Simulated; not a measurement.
What LDA and CCSD(T) cost for BSi3H9S

BSi3H9S (SMILES BS[SiH2][SiH2][SiH3]) has 14 atoms, and is taken here as neutral and with spin multiplicity 1. A run at the CCSD(T)/def2-TZVPP level (325 basis functions) needed 9.0 min, on 4 threads of a virtual AMD Turin.

Neighbour distances include: Si–S 2.16 Å, Si–Si 2.34 Å, B–S 1.77 Å, Si–H 1.49 Å. Single points, run with an electronic-structure code. Each one ran with 4 threads of a virtual AMD Turin.

Method     Basis                       Energy (hartree)  Correlation energy (hartree)  HOMO–LUMO gap (eV)  Dipole (D)  Wall time  Notes
LDA        def2-TZVPP (325 functions)  −1291.78986       –                             4.07                –           2.4 s
BLYP-D4    def2-TZVPP (325 functions)  −1296.98939       –                             4.24                –           3.1 s
B97M-V     def2-TZVPP (325 functions)  −1296.69983       –                             4.75                –           9.5 s
r²SCAN-D4  def2-TZVPP (325 functions)  −1296.88254       –                             4.71                1.06        6.0 s      also forces
HSE06-D4   def2-TZVPP (325 functions)  −1296.44093       –                             5.40                –           4.7 s
LC-ωPBE    def2-TZVPP (325 functions)  −1296.59714       –                             10.89               –           4.7 s
PBE0-D4    def2-TZVPP (325 functions)  −1296.47182       –                             6.17                –           6.0 s
B2PLYP     def2-TZVPP (325 functions)  −1296.47739       –                             –                   –           7.5 s      21 frozen orbitals
MP2        def2-QZVPP (607 functions)  −1295.08428       −0.70912                      –                   –           32 s       21 frozen orbitals
RPA@PBE    def2-TZVPP (325 functions)  −1295.52616       −1.26703                      –                   –           6.5 s      21 frozen orbitals
CCSD(T)    def2-TZVPP (325 functions)  −1295.11508       −0.77884                      –                   –           9.0 min    21 frozen orbitals

At the same numerical settings on the same kind of machine, B2PLYP/def2-TZVPP took about 3.1 times as long as LDA/def2-TZVPP, RPA@PBE/def2-TZVPP about 2.7 times and CCSD(T)/def2-TZVPP about 220 times. No ratio to LDA/def2-TZVPP is drawn for r²SCAN-D4/def2-TZVPP or MP2/def2-QZVPP, since the runs differ in settings.

Times are wall-clock times, each measured once on a host shared with other jobs, which makes it rough. The times of the program are those of a development build of December 2026. Unless noted, its times include a search for a lower state from other starts. The results hold for the settings shown, and need not be converged.
